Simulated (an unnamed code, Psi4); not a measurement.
# InHIF: results and run times by method

InHIF (SMILES [F][InH][I]) has 4 atoms, and is taken here as neutral and with spin multiplicity 1. A run at the CCSD(T)/def2-SVPD level (98 basis functions) needed 21 s in the unnamed code, on 1 thread of an AMD EPYC 9R45 (Zen 5).

Neighbour distances: In–I 2.63 Å, In–F 1.94 Å, In–H 1.70 Å. Single points, run with the unnamed code.

| Method | Basis | Energy (hartree) | Correlation energy (hartree) | HOMO–LUMO gap (eV) | Wall time | Hardware | Notes |
| --- | --- | --- | --- | --- | --- | --- | --- |
| PBE | def2-SVPD (98 functions) | −588.16965 | – | 3.93 | 3.9 s | 1 thread, AMD EPYC 9R45 (Zen 5) | core potential |
| SVWN5 | def2-SVPD (98 functions) | −586.91511 | – | 3.83 | 2.7 s | 1 thread, AMD EPYC 9R45 (Zen 5) | core potential |
| r²SCAN | def2-SVPD (98 functions) | −588.42074 | – | 4.48 | 6.9 s | 1 thread, AMD EPYC 9R45 (Zen 5) | core potential |
| HF | def2-SVPD (98 functions) | −585.88610 | – | 10.98 | 2.1 s | 1 thread, AMD EPYC 9R45 (Zen 5) | core potential |
| B3LYP | def2-SVPD (98 functions) | −588.43831 | – | 5.35 | 4.2 s | 1 thread, AMD EPYC 9R45 (Zen 5) | core potential |
| CAM-B3LYP | def2-SVPD (98 functions) | −588.23480 | – | 8.02 | 4.8 s | 1 thread, AMD EPYC 9R45 (Zen 5) | core potential |
| PBE0 | def2-SVPD (98 functions) | −588.19370 | – | 5.91 | 4.8 s | 1 thread, AMD EPYC 9R45 (Zen 5) | core potential |
| MP2 | def2-SVPD (98 functions) | −586.30268 | −0.41658 | – | 2.5 s | 1 thread, AMD EPYC 9R45 (Zen 5) | 9 frozen orbitals; core potential |
| MRCISD+Q(6,4) | 3-21G (77 functions) | −12702.69035 | – | – | 62 s | 1 thread, Arm Neoverse V1 |  |
| CCSD(T) | def2-SVPD (98 functions) | −586.33110 | −0.44500 | – | 21 s | 1 thread, AMD EPYC 9R45 (Zen 5) | 9 frozen orbitals; core potential |

With matching settings and hardware, r²SCAN/def2-SVPD took about 1.8 times as long as PBE/def2-SVPD, PBE0/def2-SVPD about 1.2 times and MP2/def2-SVPD about 0.65 times. A ratio under one can come from fewer iterations or a quieter host. No ratio to PBE/def2-SVPD is drawn for MRCISD+Q(6,4)/3-21G or CCSD(T)/def2-SVPD, since the runs differ in hardware or settings. MP2/def2-SVPD gives 94 % of the correlation energy of CCSD(T)/def2-SVPD.

The geometry is the same as above. Single points, run with Psi4 1.11. Settings: def2-SVPD (98 functions); core potential. Each run used 1 thread of an Intel Xeon Platinum 8488C (Sapphire Rapids).

| Method | Energy (hartree) | Correlation energy (hartree) | HOMO–LUMO gap (eV) | Dipole (D) | Notes |
| --- | --- | --- | --- | --- | --- |
| TPSSh | −588.11307 | – | 4.93 | 2.55 |  |
| DSD-PBEP86 | −587.18332 | – | – | – | 9 frozen orbitals; density fitting for correlation |
| MP3 | −586.31053 | −0.42443 | – | – | 9 frozen orbitals |

No ratio to TPSSh is drawn for DSD-PBEP86 or MP3, since the runs differ in settings.

Another geometry was used too. Neighbour distances: In–I 2.89 Å, In–F 1.94 Å, In–H 1.70 Å. The geometry need not be a minimum. Single point, computed with the unnamed code. Settings: 3-21G (77 functions). RPA@PBE (37 frozen orbitals) took 4.2 s on 1 thread of an Arm Neoverse V1. Result: energy −12702.75869 hartree, correlation energy −0.31927 hartree.

The CCSD(T)/def2-SVPD run was launched with `dft run run.yaml --threads 1 --pin off --max-ram 2610MiB --events-out events.jsonl --progress --plain --runs-dir runs`.

Times are wall-clock times, each measured once on a shared host, where other jobs can slow it. The unnamed code was a development build of December 2026, and later builds may differ in speed. Unless noted, its times include a search for a lower state from other starts. The results hold for the settings shown, and need not be converged.
